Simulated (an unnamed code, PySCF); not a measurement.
# The cost of calculations on C3H5BF2O

C3H5BF2O (SMILES COC=CB(F)F) has 12 atoms, and is taken here as neutral and with spin multiplicity 1.

Neighbour distances include: C–O 1.33 to 1.41 Å, B–F 1.32 to 1.33 Å, C–C 1.34 Å, B–C 1.53 Å. Single points, computed with the unnamed code. Each one ran with 2 threads of an Intel Xeon at 2.7 GHz.

| Method | Basis | Energy (hartree) | Wall time | Notes |
| --- | --- | --- | --- | --- |
| r²SCAN-D4 | def2-SVP (123 functions) | −416.66389 | 2.7 s | no search from other starts |
| HF | STO-3G (40 functions) | −409.50764 | 0.40 s |  |

No cost ratio is given, since the runs differ in settings.

Neighbour distances include: C–O 1.33 to 1.41 Å, B–F 1.32 to 1.33 Å, C–C 1.34 Å, B–C 1.53 Å. TDDFT calculation with polarisability, computed with PySCF 2.14.0 (with in-house routines). Settings: def2-SVPD (189 functions); density fitting; PBE0 (6 singlets and 2 triplets). Result: lowest singlet excitation 5.70 eV, HOMO–LUMO gap 6.23 eV.

The r²SCAN-D4/def2-SVP run was launched with `dft run input.yaml --threads 2 --pin off --max-ram 4350MiB --events-out events.jsonl --progress --plain --runs-dir runs`.

Times are wall-clock times, each measured once on a shared host, where other jobs can slow it. The unnamed code was a development build of December 2026, and later builds may differ in speed. Unless noted, its times include a search for a lower state from other starts. Results belong to these settings; their convergence is not shown here.
